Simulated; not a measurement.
# What PBE and HSE06 cost for Ba2ZnSb2

The system is a crystal of composition Ba2ZnSb2. A run at the HSE06 level (10 atoms, 4×4×4 k mesh) finished in 4.1 min, on one NVIDIA H100 GPU and 2 threads of an AMD EPYC 7R13 (Zen 3).

Cell: 10 atoms, space group Ibam, edges of 8.727 Å, angles of 131°, 70.6° and 132.6°, 36.19 Å³ per atom. Single points with forces and stress, run with an electronic-structure code. Settings: no spin polarisation.
- PBE (plane waves to 420 eV with PAW; 6×6×6 mesh; also bands on a path and fields on a grid): 69 s on 2 threads of an AMD EPYC 7R13 (Zen 3); gap 0.38 eV, pressure 0.3 GPa, largest force 0.137 eV/Å
- r²SCAN (plane waves to 500 eV with PAW; 4×4×4 mesh): 41 s on 2 threads of an Arm Neoverse V1; gap 0.61 eV, pressure 0.0 GPa, largest force 0.005 eV/Å
- HSE06 (plane waves to 420 eV with PAW; 4×4×4 mesh; also bands on a path): 4.1 min on one NVIDIA H100 GPU and 2 threads of an AMD EPYC 7R13 (Zen 3); gap 0.82 eV, pressure 0.0 GPa, largest force 0.049 eV/Å
- PBE0 (plane waves to 420 eV with PAW; 4×4×4 mesh; also bands on a path): 3.8 min on one NVIDIA H100 GPU and 2 threads of an AMD EPYC 7R13 (Zen 3); gap 1.40 eV, pressure −0.1 GPa, largest force 0.040 eV/Å

No ratio to PBE is drawn for r²SCAN, HSE06 or PBE0, since the runs differ in hardware and settings.

Starting cell: 10 atoms, space group Ibam, edges of 8.659 Å, angles of 130.9°, 70.6° and 132.6°, 35.37 Å³ per atom. Relaxations of cell and atoms, run with an electronic-structure code. Settings: a 4×4×4 k mesh; no spin polarisation. Each one ran with 4 threads of an AMD EPYC 9R45 (Zen 5).
- PBE (plane waves to 420 eV with PAW (an earlier set)): 14 s; relaxed volume 36.48 Å³/atom, gap 0.36 eV
- r²SCAN (plane waves to 500 eV with PAW (an earlier set)): 28 s; relaxed volume 36.21 Å³/atom, gap 0.61 eV

No cost ratio is given, since the runs differ in settings.

The r²SCAN (relaxation) run was launched with `dft run input.yaml --threads 4 --pin off --max-ram 10240MiB --backend cpu --events-out ev --progress --plain --runs-dir out`.

Each time is the wall time of a single run on a host shared with other jobs, which makes it rough. Other jobs may have used the GPU too. The program was a development build of December 2026, and later builds may differ in speed. Gaps are read on the k mesh, which can miss the band edges. Results belong to these settings; their convergence is not shown here.
